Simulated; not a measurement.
The cost of calculations on CH6GeTe

CH6GeTe (SMILES C[Te][GeH3]) has 9 atoms, and is taken here as neutral and with spin multiplicity 1. A run at the CCSD(T)/def2-TZVPP level (213 basis functions) needed 2.1 min, on 4 threads of an Arm Neoverse V2. Every run below took under five minutes.

Neighbour distances: Ge–Te 2.55 Å, C–Te 2.15 Å, Ge–H 1.53 to 1.54 Å, C–H 1.09 Å. Single points, run with an electronic-structure code. Settings: core potential.

Method     Basis                       Energy (hartree)  Correlation energy (hartree)  HOMO–LUMO gap (eV)  Dipole (D)  Wall time  Hardware                    Notes
LDA        def2-TZVPP (213 functions)  −2382.80422       –                             3.39                –           1.0 s      4 threads, Arm Neoverse V2
revPBE-D4  def2-TZVPP (213 functions)  −2386.65995       –                             3.50                –           1.6 s      4 threads, Arm Neoverse V2
B97M-V     def2-TZVPP (213 functions)  −2386.37267       –                             3.90                –           8.0 s      4 threads, Arm Neoverse V2
r²SCAN-D4  def2-TZVPP (213 functions)  −2386.83940       –                             3.90                1.17        3.8 s      4 threads, Arm Neoverse V2  also forces
HF         def2-SVP (102 functions)    −2383.43427       –                             10.86               –           4.5 s      1 thread, Arm Neoverse V2
BHLYP-D4   def2-TZVPP (213 functions)  −2386.67241       –                             6.96                –           2.6 s      4 threads, Arm Neoverse V2
HSE06-D4   def2-TZVPP (213 functions)  −2386.46676       –                             4.52                –           2.8 s      4 threads, Arm Neoverse V2
PBE0-D4    def2-TZVPP (213 functions)  −2386.47137       –                             5.28                –           2.5 s      4 threads, Arm Neoverse V2
B2PLYP     def2-TZVPP (213 functions)  −2386.17933       –                             –                   –           4.4 s      4 threads, Arm Neoverse V2  14 frozen orbitals
MP2        def2-QZVPP (408 functions)  −2385.15113       −1.34802                      –                   –           16 s       4 threads, Arm Neoverse V2  14 frozen orbitals
RPA@PBE    def2-TZVPP (213 functions)  −2385.05021       −1.34526                      –                   –           4.3 s      4 threads, Arm Neoverse V2  14 frozen orbitals
CCSD(T)    def2-TZVPP (213 functions)  −2384.70052       −0.94362                      –                   –           2.1 min    4 threads, Arm Neoverse V2  14 frozen orbitals

With matching settings and hardware, B2PLYP/def2-TZVPP took about 4.4 times as long as LDA/def2-TZVPP, RPA@PBE/def2-TZVPP about 4.3 times and CCSD(T)/def2-TZVPP about 120 times. No ratio to LDA/def2-TZVPP is drawn for r²SCAN-D4/def2-TZVPP or MP2/def2-QZVPP, since the runs differ in settings.

The CCSD(T)/def2-TZVPP run was launched with:
    dft run in.yaml --threads 4 --pin off --events-out ev --progress --plain --max-ram 10444MiB

Times are wall-clock times, each measured once on a shared host, where other jobs can slow it. The program was a development build of December 2026, and later builds may differ in speed. Unless noted, its times include a search for a lower state from other starts. Results belong to these settings; their convergence is not shown here.
